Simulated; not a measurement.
# Timings for Ta24O60Cl: PBEsol, HSE06 and more

The system is a supercell of composition Ta24O60Cl with a charge of +1 per cell. A run at the HSE06 level (85 atoms, 1×1×1 k mesh) finished in 19 s, on one NVIDIA H100 GPU and 4 threads of an AMD EPYC 7R13 (Zen 3), building on an earlier run.

Cell: 85 atoms, edges of 13.272, 13.272 and 10.709 Å, angles of 90°, 90° and 50.9°, 17.22 Å³ per atom. Single points with forces, run with an electronic-structure code. Settings: no spin polarisation. Each one ran with one NVIDIA H100 GPU and 4 threads of an AMD EPYC 7R13 (Zen 3).
- PBEsol (plane waves to 420 eV with PAW (an earlier set); 2×2×2 shifted mesh; started from an earlier run; also populations and analysis of states): 11 s; gap 2.34 eV, largest force 0.074 eV/Å
- r²SCAN (plane waves to 500 eV with PAW (an earlier set); 1×1×1 mesh): 5.4 s; gap 2.77 eV, largest force 0.225 eV/Å
- HSE06 (plane waves to 420 eV with PAW (an earlier set); 1×1×1 mesh; started from an earlier run; also populations and analysis of states): 19 s; gap 4.02 eV, largest force 0.676 eV/Å

No ratio to PBEsol is drawn for r²SCAN or HSE06, since the runs differ in settings.

Each time is the wall time of a single run on a host shared with other jobs, which makes it rough. Other jobs may have used the GPU too. The times of the program are those of a development build of December 2026. Gaps lie between the cell's highest filled and lowest empty level on the k mesh. Results belong to these settings; their convergence is not shown here.
